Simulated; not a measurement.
# Timings for P24: PBE and r²SCAN

The system is a slab of composition P24. A relaxation of the atoms at the r²SCAN level (24 atoms, 11×3×1 k mesh) finished in 18 min, on 2 threads of an AMD EPYC 9R45 (Zen 5).

Starting cell: 24 atoms, edges of 3.300, 11.924 and 26.885 Å, angles of 90°. Relaxation of the atoms, run with an electronic-structure code. Further output: fields on a grid. Settings: plane waves to 500 eV with PAW; an 11×3×1 k mesh; no spin polarisation. r²SCAN took 18 min on 2 threads of an AMD EPYC 9R45 (Zen 5). Result: no gap.

Another structure of this composition: 24 atoms, edges of 9.968, 8.334 and 26.288 Å, angles of 90°. Single point with forces and fields on a grid, computed with an electronic-structure code. Settings: plane waves to 420 eV with PAW; a 2×3×1 k mesh; no spin polarisation. PBE-D3(BJ) took 17 s on 4 threads of an Intel Xeon Platinum 8488C (Sapphire Rapids). Result: gap 0.31 eV, largest force 0.107 eV/Å.

The r²SCAN run was launched with `dft run input.yaml --threads 2 --pin off --max-ram 5120MiB --backend cpu --events-out ev --progress --plain --runs-dir out`.

Each time is the wall time of a single run on a host shared with other jobs, which makes it rough. The program was a development build of December 2026, and later builds may differ in speed. Gaps lie between the cell's highest filled and lowest empty level on the k mesh. The results hold for the settings shown, and need not be converged.
